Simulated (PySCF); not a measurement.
# C8H7ClO at 2 levels of theory: results, times and hardware

C8H7ClO (SMILES Oc1cc(Cl)c2c(c1)CC2) has 17 atoms, and is taken here as neutral and with spin multiplicity 1. An NMR calculation at the PBE0/pcSseg-1 level (212 basis functions) took 28 s in PySCF, on 1 thread of an AMD EPYC 7B13 (Zen 3). Every run below took under a minute.

Neighbour distances include: C–Cl 1.73 Å, C–O 1.36 Å, C–C 1.37 to 1.56 Å, O–H 0.96 Å. NMR calculations, computed with PySCF 2.14.0 (with in-house routines). Settings: pcSseg-1 (212 functions); density fitting. Each run used 1 thread of an AMD EPYC 7B13 (Zen 3).
- HCTH407 (continuum solvent, benzene): 17 s; mean C shielding 77.7 ppm, mean H shielding 27.31 ppm, HOMO–LUMO gap 4.15 eV
- PBE0: 28 s; mean C shielding 76.5 ppm, mean H shielding 27.41 ppm, HOMO–LUMO gap 6.00 eV

No cost ratio is given, since the runs differ in settings.

Each time is the wall time of a single run on a shared host, where other jobs can slow it. The results hold for the settings shown, and need not be converged.
